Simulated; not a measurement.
# What PBE and r²SCAN cost for Ta2Ge

The system is a crystal of composition Ta2Ge. A run at the r²SCAN level (6 atoms, 8×8×8 k mesh) took 33 s, on 1 thread of an Intel Xeon at 2.7 GHz. Every run below took under five minutes.

Cell: 6 atoms, space group I4/mcm, edges of 5.130 Å, angles of 105.3°, 105.3° and 118.1°, 17.02 Å³ per atom. Single points with forces and stress, run with an electronic-structure code. Settings: an 8×8×8 k mesh; no spin polarisation. Each one ran with 1 thread of an Intel Xeon at 2.7 GHz.

| Method | Basis | Gap (eV) | Pressure (GPa) | Largest force (eV/Å) | Wall time | Notes |
| --- | --- | --- | --- | --- | --- | --- |
| PBE | PAW, 420 eV | none | 0.0 | 0.000 | 2.9 min | also bands on a path, DOS, Bader charges, populations and fields on a grid |
| r²SCAN | PAW, 500 eV | none | −3.5 | 0.049 | 33 s |  |

No cost ratio is given, since the runs differ in settings.

The r²SCAN run was launched with `dft run input.yaml --threads 1 --pin off --max-ram 2560MiB --backend cpu --events-out ev --progress --plain --runs-dir out`.

Each time is the wall time of a single run on a shared host, where other jobs can slow it. The program was a development build of December 2026, and later builds may differ in speed. The results hold for the settings shown, and need not be converged.
